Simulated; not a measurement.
Timings for C4H5BBrN: r²SCAN, CCSD(T) and more

C4H5BBrN (SMILES NB1C=CC(Br)=C1) has 12 atoms, and is taken here as neutral and with spin multiplicity 1. A run at the CCSD(T)/def2-SVP level (141 basis functions) took 1.9 min, on 2 threads of an Intel Xeon at 2.5 GHz (Skylake/Cascade Lake). Every run below took under five minutes.

Neighbour distances include: C–Br 1.88 Å, C–C 1.34 to 1.50 Å, B–N 1.39 Å, B–C 1.58 to 1.59 Å. Single points, computed with an electronic-structure code. Each one ran with 2 threads of an Intel Xeon at 2.5 GHz (Skylake/Cascade Lake).

Method   Basis                       Energy (hartree)  Correlation energy (hartree)  Wall time  Notes
MP2      def2-TZVPP (304 functions)  −2807.23726       −1.20482                      65 s       15 frozen orbitals
CCSD(T)  def2-SVP (141 functions)    −2806.53134       −1.07481                      1.9 min    15 frozen orbitals

No cost ratio is given, since the runs differ in settings.

Another geometry was used too. Neighbour distances include: C–Br 1.90 Å, C–C 1.33 to 1.47 Å, B–N 1.38 Å, B–C 1.58 Å. Single point, computed with an electronic-structure code. Settings: def2-SVP (141 functions); no search from other starts. r²SCAN-D4 took 12 s on 2 threads of an Intel Xeon at 2.5 GHz (Skylake/Cascade Lake). Result: energy −2808.57353 hartree, HOMO–LUMO gap 2.70 eV.

The CCSD(T)/def2-SVP run was launched with:
    dft run input.yaml --threads 2 --pin off --max-ram 5220MiB --events-out events.jsonl --progress --plain --runs-dir runs

Times are wall-clock times, each measured once on a shared host, where other jobs can slow it. The times of the program are those of a development build of December 2026. Unless noted, its times include a search for a lower state from other starts. Results belong to these settings; their convergence is not shown here.
